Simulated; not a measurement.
# What BLYP and CCSD(T) cost for CH4BFOS

CH4BFOS (SMILES OBC(F)S) has 9 atoms, and is taken here as neutral and with spin multiplicity 1. A run at the CCSD(T)/def2-TZVPP level (222 basis functions) took 2.7 min, on 2 threads of an Arm Neoverse V2. Every run below took under five minutes.

Neighbour distances include: C–S 1.79 Å, C–F 1.40 Å, B–O 1.34 Å, B–C 1.59 Å. Single points, computed with an electronic-structure code. Each one ran with 2 threads of an Arm Neoverse V2.

| Method | Basis | Energy (hartree) | Correlation energy (hartree) | HOMO–LUMO gap (eV) | Dipole (D) | Wall time | Notes |
| --- | --- | --- | --- | --- | --- | --- | --- |
| BLYP-D4 | def2-TZVPP (222 functions) | −638.73889 | – | 4.58 | – | 2.7 s |  |
| revPBE-D4 | def2-TZVPP (222 functions) | −638.64644 | – | 4.68 | – | 2.5 s |  |
| B97M-V | def2-TZVPP (222 functions) | −638.62749 | – | 5.26 | – | 13 s |  |
| r²SCAN-D4 | def2-TZVPP (222 functions) | −638.63352 | – | 5.24 | 1.49 | 6.5 s | also forces |
| HSE06-D4 | def2-TZVPP (222 functions) | −638.36627 | – | 6.08 | – | 3.9 s |  |
| LC-ωPBE | def2-TZVPP (222 functions) | −638.52023 | – | 12.00 | – | 3.2 s |  |
| PBE0-D4 | def2-TZVPP (222 functions) | −638.38541 | – | 6.87 | – | 3.5 s |  |
| PBE-QIDH | def2-TZVPP (222 functions) | −638.26208 | – | – | – | 7.0 s | 9 frozen orbitals |
| MP2 | def2-QZVPP (418 functions) | −637.90074 | −1.00852 | – | – | 25 s | 9 frozen orbitals |
| RPA@PBE | def2-TZVPP (222 functions) | −638.29855 | −1.48948 | – | – | 6.0 s | 9 frozen orbitals |
| CCSD(T) | def2-TZVPP (222 functions) | −637.87387 | −1.00389 | – | – | 2.7 min | 9 frozen orbitals |

With matching settings and hardware, PBE-QIDH/def2-TZVPP took about 2.6 times as long as BLYP-D4/def2-TZVPP, RPA@PBE/def2-TZVPP about 2.2 times and CCSD(T)/def2-TZVPP about 61 times. No ratio to BLYP-D4/def2-TZVPP is drawn for r²SCAN-D4/def2-TZVPP or MP2/def2-QZVPP, since the runs differ in settings.

The CCSD(T)/def2-TZVPP run was launched with `dft run in.yaml --threads 2 --pin off --events-out ev --progress --plain --max-ram 4352MiB`.

Times are wall-clock times, each measured once on a shared host, where other jobs can slow it. The times of the program are those of a development build of December 2026. Unless noted, its times include a search for a lower state from other starts. The results hold for the settings shown, and need not be converged.
